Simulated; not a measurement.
# Timings for CSbSi2: HF and r²SCAN

CSbSi2 (SMILES [Si]=[Si]1[C-]=[Sb]1) has 4 atoms, and is taken here with a charge of −1 and with spin multiplicity 1. A run at the r²SCAN-D4/def2-SVPD level (100 basis functions) needed 3.9 s, on 1 thread of an Arm Neoverse V1. Every run below took under ten seconds.

Neighbour distances: Si–Sb 2.60 Å, C–Sb 2.07 Å, Si–Si 2.14 Å, Si–C 1.85 Å. Single points, run with an electronic-structure code. Each one ran with 1 thread of an Arm Neoverse V1.
- r²SCAN-D4 (def2-SVPD, 100 functions; no search from other starts; core potential): 3.9 s; energy −857.04967 hartree, HOMO–LUMO gap 0.97 eV
- HF (STO-3G, 50 functions): 1.9 s; energy −6859.53725 hartree

No ratio is drawn from the two times, since the runs differ in settings.

The r²SCAN-D4/def2-SVPD run was launched with `dft run input.yaml --threads 1 --pin off --max-ram 2610MiB --events-out events.jsonl --progress --plain --runs-dir runs`.

Each time is the wall time of a single run on a shared host, where other jobs can slow it. The times of the program are those of a development build of December 2026. Unless noted, its times include a search for a lower state from other starts. The results hold for the settings shown, and need not be converged.
